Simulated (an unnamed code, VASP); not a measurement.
# LuNiC2: results and run times by method

The system is a periodic cell of composition LuNiC2. A relaxation at fixed volume at the r²SCAN level (8 atoms, 8×8×10 k mesh) finished in 18 min in the unnamed code, on 8 threads of an Arm Neoverse V2.

Starting cell: 8 atoms, edges of 5.100, 5.100 and 3.728 Å, angles of 101.6°, 101.6° and 85.9°, 11.62 Å³ per atom. Relaxation at fixed volume, computed with the unnamed code. Further output: populations. Settings: plane waves to 500 eV with PAW; an 8×8×10 k mesh; spin-polarised. r²SCAN took 18 min on 8 threads of an Arm Neoverse V2. Result: no gap.

The cell is the same as at the start above. Single point with forces, stress, populations and fields on a grid, computed with VASP 6.6.1. Settings: plane waves to 600 eV with PAW (C, Lu, Ni); a 4×4×6 k mesh; spin-polarised; PBE. Result: no gap, pressure 0.6 GPa, largest force 0.037 eV/Å.

The r²SCAN run was launched with `dft run input.yaml --threads 8 --pin off --max-ram 22528MiB --backend cpu --events-out ev --progress --plain --runs-dir out`.

Times are wall-clock times, each measured once on a host shared with other jobs, which makes it rough. The unnamed code was a development build of December 2026, and later builds may differ in speed. With spin, its times can include a search for a lower state. Some runs may not have reached the lowest state. Results belong to these settings; their convergence is not shown here.
